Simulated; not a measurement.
# SnSiH4Cl2: results and run times by method

SnSiH4Cl2 has 8 atoms, and is taken here with a charge of +1 and with spin multiplicity 2. A run at the B2GP-PLYP/def2-mTZVP level (114 basis functions) finished in 8.0 s, on 4 threads of an Arm Neoverse V2.

Neighbour distances: Sn–Cl 2.33 Å, Sn–Si 2.56 Å, Sn–H 1.70 Å, Si–H 1.48 Å. Single points, run with an electronic-structure code. Settings: unrestricted. Each one ran with 4 threads of an Arm Neoverse V2.

| Method | Basis | Energy (hartree) | Wall time | Notes |
| --- | --- | --- | --- | --- |
| PBEsol | def2-TZVPD (227 functions) | −1423.67513 | 11 s | core potential |
| ωB97M-V | x2c-TZVPPall (242 functions) | −7391.62172 | 51 s | also forces |
| B2GP-PLYP | def2-mTZVP (114 functions) | −1425.40354 | 8.0 s | 19 frozen orbitals; density fitting; core potential |

No ratio to PBEsol/def2-TZVPD is drawn for ωB97M-V/x2c-TZVPPall or B2GP-PLYP/def2-mTZVP, since the runs differ in settings.

The B2GP-PLYP/def2-mTZVP run was launched with `dft run in.yaml --threads 4 --pin off --events-out ev --progress --plain --max-ram 10444MiB`.

Each time is the wall time of a single run on a shared host, where other jobs can slow it. The program was a development build of December 2026, and later builds may differ in speed. Unless noted, its times include a search for a lower state from other starts. The results hold for the settings shown, and need not be converged.
